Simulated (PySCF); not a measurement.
How long does B3LYP take for C5H6ClNO?

C5H6ClNO (SMILES C=CNC(=O)C=CCl) has 14 atoms, and is taken here as neutral and with spin multiplicity 1. An NMR calculation at the B3LYP/pcSseg-1 level (173 basis functions) finished in 33 s in PySCF, on 1 thread of an Arm Neoverse N1.

Neighbour distances include: C–Cl 1.70 Å, C–O 1.21 Å, C–N 1.37 to 1.38 Å, C–C 1.32 to 1.48 Å. NMR calculation, computed with PySCF 2.14.0 (with in-house routines). Settings: pcSseg-1 (173 functions); density fitting. B3LYP took 33 s on 1 thread of an Arm Neoverse N1. Result: mean C shielding 45.4 ppm, mean H shielding 25.84 ppm, HOMO–LUMO gap 4.80 eV.

Another geometry was used too. Neighbour distances include: C–Cl 1.70 Å, C–O 1.21 Å, C–N 1.37 to 1.40 Å, C–C 1.32 to 1.49 Å. NMR calculation, run with PySCF 2.14.0 (with in-house routines). Settings: pcSseg-1 (173 functions); density fitting. PBE0 took 30 s on 1 thread of an Intel Xeon Platinum 8488C (Sapphire Rapids). Result: mean C shielding 48.4 ppm, mean H shielding 25.47 ppm, HOMO–LUMO gap 5.25 eV.

Times are wall-clock times, each measured once on a shared host, where other jobs can slow it. Results belong to these settings; their convergence is not shown here.
